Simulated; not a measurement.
The cost of calculations on PdS2

The system is a crystal of composition PdS2. A run at the PBE0 level (12 atoms, 4×4×2 k mesh) finished in 2.7 min, on 4 threads of an Arm Neoverse V1.

Starting cell: 12 atoms, space group Pbca, edges of 5.460, 5.541 and 7.531 Å, angles of 90°, 18.99 Å³ per atom. Relaxations of cell and atoms, computed with an electronic-structure code. Settings: a 5×5×4 k mesh; no spin polarisation. Hardware for each run: 4 threads of an Arm Neoverse V1.

Method  Basis                         Relaxed volume (Å³/atom)  Gap (eV)  Wall time
LDA     PAW (an earlier set), 420 eV  17.49                     none      61 s
PBE     PAW (an earlier set), 420 eV  22.44                     0.74      1.8 min
r²SCAN  PAW (an earlier set), 500 eV  20.01                     0.39      1.9 min

No ratio to PBE is drawn for r²SCAN, since the runs differ in settings.

Another cell: 12 atoms, space group Pbca, edges of 5.487, 5.574 and 7.853 Å, angles of 90°, 20.01 Å³ per atom. Single point with forces, stress, DOS, Bader charges, populations and fields on a grid, computed with an electronic-structure code. Settings: plane waves to 420 eV with PAW (an earlier set); a 4×4×2 k mesh; no spin polarisation. PBE0 took 2.7 min on 4 threads of an Arm Neoverse V1. Result: gap 1.95 eV, pressure −1.0 GPa, largest force 0.217 eV/Å.

The PBE0 run was launched with:
    dft run input.yaml --threads 4 --pin off --max-ram 10240MiB --backend cpu --events-out ev --progress --plain --runs-dir out

Times are wall-clock times, each measured once on a shared host, where other jobs can slow it. The program was a development build of December 2026, and later builds may differ in speed. Gaps are read on the k mesh, which can miss the band edges. Results belong to these settings; their convergence is not shown here.
